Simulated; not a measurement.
# Timings for InSiN2H7: BLYP, CCSD(T) and more

InSiN2H7 has 11 atoms, and is taken here as neutral and with spin multiplicity 1. A run at the CCSD(T)/def2-TZVPP level (252 basis functions) finished in 13 min, on 2 threads of an Arm Neoverse V2.

Neighbour distances include: In–Si 2.98 Å, In–N 2.12 to 2.39 Å, Si–N 1.67 to 1.80 Å, In–H 1.72 Å. Single points, run with an electronic-structure code. Settings: core potential. Each run used 2 threads of an Arm Neoverse V2.

| Method | Basis | Energy (hartree) | Correlation energy (hartree) | HOMO–LUMO gap (eV) | Dipole (D) | Wall time | Notes |
| --- | --- | --- | --- | --- | --- | --- | --- |
| BLYP-D4 | def2-TZVPP (252 functions) | −593.37223 | – | 3.73 | – | 4.6 s |  |
| revPBE-D4 | def2-TZVPP (252 functions) | −593.42266 | – | 3.83 | – | 3.6 s |  |
| B97M-V | def2-TZVPP (252 functions) | −593.36763 | – | 4.26 | – | 18 s |  |
| r²SCAN-D4 | def2-TZVPP (252 functions) | −593.43662 | – | 4.46 | 1.85 | 9.0 s | also forces |
| HSE06-D4 | def2-TZVPP (252 functions) | −593.18863 | – | 5.05 | – | 6.5 s |  |
| PBE0-D4 | def2-TZVPP (252 functions) | −593.20350 | – | 5.80 | – | 5.5 s |  |
| r²SCANh-D4 | def2-TZVPP (252 functions) | −593.41571 | – | 5.17 | – | 10 s |  |
| PBE-QIDH | def2-TZVPP (252 functions) | −592.89758 | – | – | – | 12 s | 11 frozen orbitals |
| MP2 | def2-QZVPP (476 functions) | −592.33162 | −1.08455 | – | – | 38 s | 11 frozen orbitals |
| RPA@PBE | def2-TZVPP (252 functions) | −592.53386 | −1.36667 | – | – | 12 s | 11 frozen orbitals |
| CCSD(T) | def2-TZVPP (252 functions) | −592.14729 | −0.91680 | – | – | 13 min | 11 frozen orbitals |

On like hardware and at like settings, PBE-QIDH/def2-TZVPP took about 2.5 times as long as BLYP-D4/def2-TZVPP, RPA@PBE/def2-TZVPP about 2.5 times and CCSD(T)/def2-TZVPP about 170 times. No ratio to BLYP-D4/def2-TZVPP is drawn for r²SCAN-D4/def2-TZVPP or MP2/def2-QZVPP, since the runs differ in settings.

The CCSD(T)/def2-TZVPP run was launched with `dft run in.yaml --threads 2 --pin off --events-out ev --progress --plain --max-ram 4352MiB`.

Each time is the wall time of a single run on a shared host, where other jobs can slow it. The times of the program are those of a development build of December 2026. Unless noted, its times include a search for a lower state from other starts. Results belong to these settings; their convergence is not shown here.
